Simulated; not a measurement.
# C3H8GeO2: results and run times by method

C3H8GeO2 (SMILES CO[C]1([GeH3])CO1) has 14 atoms, and is taken here as neutral and with spin multiplicity 1. A run at the CCSD(T)/def2-SVP level (142 basis functions) took 26 s, on 2 threads of an Intel Xeon 6975P-C (Granite Rapids). Every run below took under a minute.

Neighbour distances include: Ge–C 1.99 Å, C–O 1.38 to 1.43 Å, C–C 1.47 Å, Ge–H 1.54 Å. Single points, run with an electronic-structure code. Hardware for each run: 2 threads of an Intel Xeon 6975P-C (Granite Rapids).

| Method | Basis | Energy (hartree) | Correlation energy (hartree) | Wall time | Notes |
| --- | --- | --- | --- | --- | --- |
| MP2 | def2-TZVPP (315 functions) | −2344.62143 | −1.24009 | 12 s | 14 frozen orbitals |
| CCSD(T) | def2-SVP (142 functions) | −2343.89904 | −1.09599 | 26 s | 14 frozen orbitals |

No ratio is drawn from the two times, since the runs differ in settings.

Another geometry was used too. Neighbour distances include: Ge–C 1.97 Å, C–O 1.39 to 1.41 Å, C–C 1.47 Å, Ge–H 1.49 to 1.50 Å. Single point, run with an electronic-structure code. Settings: def2-SVP (142 functions); no search from other starts. r²SCAN-D4 took 1.9 s on 2 threads of an Intel Xeon 6975P-C (Granite Rapids). Result: energy −2345.88826 hartree, HOMO–LUMO gap 6.79 eV.

The CCSD(T)/def2-SVP run was launched with `dft run input.yaml --threads 2 --pin off --max-ram 5220MiB --events-out events.jsonl --progress --plain --runs-dir runs`.

Each time is the wall time of a single run on a host shared with other jobs, which makes it rough. The times of the program are those of a development build of December 2026. Unless noted, its times include a search for a lower state from other starts. The results hold for the settings shown, and need not be converged.
